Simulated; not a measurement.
# Timings for CH6GeN: HF and r²SCAN

CH6GeN (SMILES [CH3][GeH2][NH]) has 9 atoms, and is taken here as neutral and with spin multiplicity 2. A run at the r²SCAN-D4/def2-SVP level (90 basis functions) needed 5.1 s, on 2 threads of an Arm Neoverse N1.

Neighbour distances include: Ge–N 1.75 Å, Ge–C 2.00 Å, Ge–H 1.51 to 1.52 Å, N–H 1.01 Å. Single points, computed with an electronic-structure code. Settings: unrestricted. Hardware for each run: 2 threads of an Arm Neoverse N1.

| Method | Basis | Energy (hartree) | Wall time | Notes |
| --- | --- | --- | --- | --- |
| r²SCAN-D4 | def2-SVP (90 functions) | −2172.99923 | 5.1 s | no search from other starts |
| HF | STO-3G (34 functions) | −2146.37373 | 0.55 s |  |

No cost ratio is given, since the runs differ in settings.

The r²SCAN-D4/def2-SVP run was launched with `dft run input.yaml --threads 2 --pin off --max-ram 4350MiB --events-out events.jsonl --progress --plain --runs-dir runs`.

Each time is the wall time of a single run on a host shared with other jobs, which makes it rough. The program was a development build of December 2026, and later builds may differ in speed. Unless noted, its times include a search for a lower state from other starts. Results belong to these settings; their convergence is not shown here.
